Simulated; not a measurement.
The cost of calculations on BSiH3F

BSiH3F has 6 atoms, and is taken here with a charge of +1 and with spin multiplicity 1. A run at the r²SCAN-D4/def2-SVP level (61 basis functions) took 1.3 s, on 1 thread of an Intel Xeon Platinum 8259CL (Cascade Lake).

Neighbour distances: Si–F 1.57 Å, B–H 1.16 to 1.22 Å. No bond of normal length joins BH3 and SiF, which come within 2.08 Å. Single points, run with an electronic-structure code. Each run used 1 thread of an Intel Xeon Platinum 8259CL (Cascade Lake).

Method     Basis                    Energy (hartree)  HOMO–LUMO gap (eV)  Wall time  Notes
r²SCAN-D4  def2-SVP (61 functions)  −415.35949        4.25                1.3 s      no search from other starts
HF         STO-3G (22 functions)    −409.52059        –                   0.14 s

No cost ratio is given, since the runs differ in settings.

The r²SCAN-D4/def2-SVP run was launched with:
    dft run input.yaml --threads 1 --pin off --max-ram 2610MiB --events-out events.jsonl --progress --plain --runs-dir runs

Each time is the wall time of a single run on a shared host, where other jobs can slow it. The times of the program are those of a development build of December 2026. Unless noted, its times include a search for a lower state from other starts. Results belong to these settings; their convergence is not shown here.
